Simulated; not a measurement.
# Timings for C2H5NaSi: PBE, r²SCAN and more

C2H5NaSi (SMILES [Na][CH]=C[SiH3]) has 9 atoms, and is taken here as neutral and with spin multiplicity 1. A geometry optimisation at the r²SCAN-D4/STO-3G level (33 basis functions) needed 40 s, on 1 thread of an Arm Neoverse N1. Every run below took under a minute.

Neighbour distances at the start include: Si–C 1.89 Å, Na–C 2.28 Å, C–C 1.33 Å, Si–H 1.47 Å. Geometry optimisations, run with an electronic-structure code.

| Method | Basis | Energy (hartree) | Dipole (D) | Wall time | Hardware | Notes |
| --- | --- | --- | --- | --- | --- | --- |
| LDA | def2-SVP (86 functions) | −527.95565 | 7.37 | 20 s | 1 thread, Arm Neoverse V1 |  |
| PBE-D4 | def2-SVP (86 functions) | −530.35450 | 7.52 | 25 s | 2 threads, Arm Neoverse V1 | unrestricted |
| r²SCAN-D4 | STO-3G (33 functions) | −524.50181 | 8.60 | 40 s | 1 thread, Arm Neoverse N1 |  |

No ratio to PBE-D4/def2-SVP is drawn for r²SCAN-D4/STO-3G, since the runs differ in hardware and settings.

The r²SCAN-D4/STO-3G run was launched with `dft run input.yaml --threads 1 --pin off --max-ram 2048MiB --backend cpu --events-out ev --progress --plain --runs-dir out`.

Each time is the wall time of a single run on a host shared with other jobs, which makes it rough. The program was a development build of December 2026, and later builds may differ in speed. Unless noted, its times include a search for a lower state from other starts. Results belong to these settings; their convergence is not shown here.
